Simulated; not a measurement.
What PBE and CCSDT(Q) cost for RuN

RuN has 2 atoms, and is taken here as neutral and with spin multiplicity 2. A run at the CCSDT(Q)/def2-SVP level (45 basis functions) needed 55 s, on 1 thread of an Arm Neoverse V2. Every run below took under a minute.

Neighbour distances: Ru–N 1.54 Å. Single points, computed with an electronic-structure code. Settings: core potential.

Method    Basis                      Energy (hartree)  Correlation energy (hartree)  Wall time  Hardware                                            Notes
LDA       def2-TZVPP (87 functions)  −148.99437        –                             7.5 s      1 thread, AMD EPYC 7R13 (Zen 3)                     unrestricted
PBE       def2-TZVPP (87 functions)  −149.56841        –                             17 s       1 thread, AMD EPYC 7R13 (Zen 3)                     unrestricted
r²SCAN    def2-TZVPP (87 functions)  −149.59387        –                             33 s       1 thread, AMD EPYC 7R13 (Zen 3)                     unrestricted
HF        def2-TZVPP (87 functions)  −148.46549        –                             18 s       1 thread, AMD EPYC 7R13 (Zen 3)                     unrestricted
B3LYP     def2-TZVPP (87 functions)  −149.61821        –                             3.9 s      1 thread, AMD EPYC 7R13 (Zen 3)                     unrestricted
PBE0      def2-TZVPP (87 functions)  −149.50403        –                             3.8 s      1 thread, AMD EPYC 7R13 (Zen 3)                     unrestricted
ωB97M-V   def2-TZVPP (87 functions)  −149.46999        –                             25 s       1 thread, AMD EPYC 7R13 (Zen 3)                     unrestricted
B2PLYP    def2-TZVPP (87 functions)  −149.38552        –                             10 s       1 thread, AMD EPYC 7R13 (Zen 3)                     5 frozen orbitals; unrestricted
RPA@PBE   def2-TZVPP (87 functions)  −149.17573        −0.75347                      17 s       1 thread, AMD EPYC 7R13 (Zen 3)                     5 frozen orbitals; unrestricted
CCSD(T)   def2-TZVPP (87 functions)  −148.99306        −0.54320                      16 s       1 × NVIDIA H100 + 2 threads, AMD EPYC 7R13 (Zen 3)  5 frozen orbitals; restricted open-shell
CCSDT(Q)  def2-SVP (45 functions)    −148.79344        −0.44580                      55 s       1 thread, Arm Neoverse V2                           5 frozen orbitals; restricted open-shell

No ratio to PBE/def2-TZVPP is drawn for the higher levels, because of different hardware or settings or searches for a lower state. ⟨S²⟩ of the unrestricted determinant reaches 1.76, against 0.75 for a pure spin state. A busy host probably lengthened the run of CCSD(T)/def2-TZVPP.

The CCSDT(Q)/def2-SVP run was launched with:
    dft run in.yaml --threads 1 --pin off --events-out ev --progress --plain --max-ram 2393MiB

Times are wall-clock times, each measured once on a shared host, where other jobs can slow it. Other jobs may have used the GPU too. The program was a development build of December 2026, and later builds may differ in speed. Unless noted, its times include a search for a lower state from other starts. Results belong to these settings; their convergence is not shown here.
